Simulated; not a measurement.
CH3BN at 6 levels of theory: results, times and hardware

CH3BN has 6 atoms, and is taken here as neutral and with spin multiplicity 2. A run at the CCSD(T)/def2-TZVPP level (135 basis functions) took 23 s, on 2 threads of an Arm Neoverse N1. Every run below took under a minute.

Neighbour distances: C–N 1.40 Å, B–N 1.23 Å, C–H 1.09 Å. Single points, computed with an electronic-structure code. Settings: def2-TZVPP (135 functions); unrestricted. Hardware for each run: 2 threads of an Arm Neoverse N1.

Method     Energy (hartree)  Correlation energy (hartree)  Wall time  Notes
PBE-D4     −119.31252        –                             2.6 s
r²SCAN-D4  −119.40129        –                             5.5 s
B3LYP-D4   −119.48428        –                             3.7 s
PBE0-D4    −119.32328        –                             3.3 s
ωB97M-V    −119.41479        –                             12 s
CCSD(T)    −119.20717        −0.47972                      23 s       3 frozen orbitals

No ratio to PBE-D4 is drawn for the higher levels, because of different settings or searches for a lower state.

The CCSD(T) run was launched with:
    dft run in.yaml --threads 2 --pin off --events-out ev --progress --plain --max-ram 4352MiB

Each time is the wall time of a single run on a host shared with other jobs, which makes it rough. The program was a development build of December 2026, and later builds may differ in speed. Unless noted, its times include a search for a lower state from other starts. The results hold for the settings shown, and need not be converged.
